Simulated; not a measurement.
In2PBr3 at 3 levels of theory: results, times and hardware

In2PBr3 has 6 atoms, and is taken here with a charge of −1 and with spin multiplicity 2. A run at the PBE0-D4/def2-SVP level (166 basis functions) took 14 s, on 4 threads of an Arm Neoverse V2.

Neighbour distances: In–In 3.23 Å, In–Br 2.49 to 2.77 Å, In–P 2.44 Å. Single points, computed with an electronic-structure code. Settings: def2-SVP (166 functions); unrestricted; no search from other starts; core potential. Each run used 4 threads of an Arm Neoverse V2.

Method        Energy (hartree)  Wall time  Notes
PBE-D4        −8442.00516       5.5 s      started from an earlier run
CAM-B3LYP-D4  −8443.62504       26 s       started from an earlier run
PBE0-D4       −8442.29344       14 s

No ratio to PBE-D4 is drawn for CAM-B3LYP-D4 or PBE0-D4, because of different settings or a start from an earlier run. The highest filled level lies above zero in at least one run, where the extra charge is then held only by the finite basis.

The PBE0-D4 run was launched with:
    dft run in.yaml --threads 4 --pin off --events-out ev --progress --plain --max-ram 4787MiB

Times are wall-clock times, each measured once on a shared host, where other jobs can slow it. The times of the program are those of a development build of December 2026. Results belong to these settings; their convergence is not shown here.
